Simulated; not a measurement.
# NaSe: results and run times by method

NaSe has 2 atoms, and is taken here as neutral and with spin multiplicity 4, which need not be its ground state. A run at the full CI/cc-pVDZ level (45 basis functions) needed 2.2 min, on 1 thread of an AMD EPYC 7B13 (Zen 3). Every run below took under five minutes.

Neighbour distances: Na–Se 2.60 Å. Single points, computed with an electronic-structure code. Each one ran with 1 thread of an AMD EPYC 7B13 (Zen 3).

| Method | Basis | Energy (hartree) | Correlation energy (hartree) | Wall time | Notes |
| --- | --- | --- | --- | --- | --- |
| PBE | cc-pVDZ (45 functions) | −2563.24627 | – | 3.0 s | unrestricted |
| r²SCAN | cc-pVDZ (45 functions) | −2563.68047 | – | 8.0 s | unrestricted |
| HF | cc-pVDZ (45 functions) | −2561.63238 | – | 1.0 s | unrestricted |
| B3LYP | cc-pVDZ (45 functions) | −2563.77552 | – | 3.0 s | unrestricted |
| PBE0 | cc-pVDZ (45 functions) | −2563.34176 | – | 3.0 s | unrestricted |
| ωB97M-V | cc-pVDZ (45 functions) | −2563.57568 | – | 13 s | unrestricted |
| B2PLYP | cc-pVDZ (45 functions) | −2563.18527 | – | 4.8 s | 19 frozen orbitals; unrestricted |
| MP2 | cc-pVDZ (45 functions) | −2561.73192 | −0.09954 | 3.6 s | no frozen orbitals; unrestricted; also forces |
| RPA@PBE | cc-pVDZ (45 functions) | −2561.78215 | −0.16313 | 7.0 s | 19 frozen orbitals; unrestricted |
| CCSD(T) | cc-pVDZ (45 functions) | −2561.72501 | −0.09263 | 6.5 s | 19 frozen orbitals; unrestricted |
| CCSD(T) | cc-pVTZ (77 functions) | −2561.83906 | −0.12700 | 28 s | 19 frozen orbitals; unrestricted; also forces |
| CCSDT(Q) | cc-pVDZ (45 functions) | −2561.72545 | −0.09307 | 10 s | 19 frozen orbitals; unrestricted |
| full CI | cc-pVDZ (45 functions) | −2561.72516 | – | 2.2 min | 19 frozen orbitals; restricted open-shell |

No ratio to PBE/cc-pVDZ is drawn for the higher levels, because of different settings or searches for a lower state. CCSDT(Q)/cc-pVDZ lies 0.44 millihartree below CCSD(T)/cc-pVDZ.

Another geometry was used too. Neighbour distances: Na–Se 2.78 Å. Single points, computed with an electronic-structure code. Hardware for each run: 1 thread of an Arm Neoverse V1.

| Method | Basis | Energy (hartree) | Wall time | Notes |
| --- | --- | --- | --- | --- |
| PBE | aug-cc-pVDZ (63 functions) | −2563.25497 | 7.5 s | unrestricted |
| SC-NEVPT2(7,7) | cc-pVDZ (45 functions) | −2561.71525 | 7.0 s | frozen core; restricted open-shell; also forces |

No cost ratio is given, since the runs differ in settings.

The full CI/cc-pVDZ run was launched with `dft run in.yaml --threads 1 --pin off --events-out ev --progress --plain --max-ram 2393MiB`.

Times are wall-clock times, each measured once on a shared host, where other jobs can slow it. The program was a development build of December 2026, and later builds may differ in speed. Unless noted, its times include a search for a lower state from other starts. The results hold for the settings shown, and need not be converged.
